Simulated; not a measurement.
# Timings for CH6GaSSb: LDA, CCSD(T) and more

CH6GaSSb (SMILES [SH][GaH][CH2][SbH2]) has 10 atoms, and is taken here as neutral and with spin multiplicity 1. A run at the CCSD(T)/def2-TZVPP level (255 basis functions) needed 6.9 min, on 4 threads of an Arm Neoverse V1. Every run below took under ten minutes.

Neighbour distances include: C–Sb 2.18 Å, Ga–S 2.21 Å, Ga–C 1.95 Å, Sb–H 1.71 to 1.72 Å. Single points, computed with an electronic-structure code. Settings: core potential. Hardware for each run: 4 threads of an Arm Neoverse V1.

| Method | Basis | Energy (hartree) | Correlation energy (hartree) | HOMO–LUMO gap (eV) | Dipole (D) | Wall time | Notes |
| --- | --- | --- | --- | --- | --- | --- | --- |
| LDA | def2-TZVPP (255 functions) | −2599.89365 | – | 4.18 | – | 2.0 s |  |
| BLYP-D4 | def2-TZVPP (255 functions) | −2605.06912 | – | 4.22 | – | 3.4 s |  |
| B97M-V | def2-TZVPP (255 functions) | −2604.59811 | – | 4.63 | – | 16 s |  |
| r²SCAN-D4 | def2-TZVPP (255 functions) | −2605.09832 | – | 4.75 | 1.53 | 8.5 s | also forces |
| CAM-B3LYP-D4 | def2-TZVPP (255 functions) | −2605.16204 | – | 8.12 | – | 7.0 s |  |
| HSE06-D4 | def2-TZVPP (255 functions) | −2604.62194 | – | 5.29 | – | 6.5 s |  |
| PBE0-D4 | def2-TZVPP (255 functions) | −2604.63502 | – | 6.04 | – | 6.0 s |  |
| PBE-QIDH | def2-TZVPP (255 functions) | −2604.00019 | – | – | – | 11 s | 19 frozen orbitals |
| MP2 | def2-QZVPP (478 functions) | −2602.96175 | −1.45940 | – | – | 37 s | 19 frozen orbitals |
| RPA@PBE | def2-TZVPP (255 functions) | −2602.85615 | −1.48197 | – | – | 9.0 s | 19 frozen orbitals |
| CCSD(T) | def2-TZVPP (255 functions) | −2602.45924 | −1.01207 | – | – | 6.9 min | 19 frozen orbitals |

With matching settings and hardware, PBE-QIDH/def2-TZVPP took about 5.2 times as long as LDA/def2-TZVPP, RPA@PBE/def2-TZVPP about 4.5 times and CCSD(T)/def2-TZVPP about 210 times. No ratio to LDA/def2-TZVPP is drawn for r²SCAN-D4/def2-TZVPP or MP2/def2-QZVPP, since the runs differ in settings.

The CCSD(T)/def2-TZVPP run was launched with `dft run in.yaml --threads 4 --pin off --events-out ev --progress --plain --max-ram 10444MiB`.

Each time is the wall time of a single run on a shared host, where other jobs can slow it. The times of the program are those of a development build of December 2026. Unless noted, its times include a search for a lower state from other starts. The results hold for the settings shown, and need not be converged.
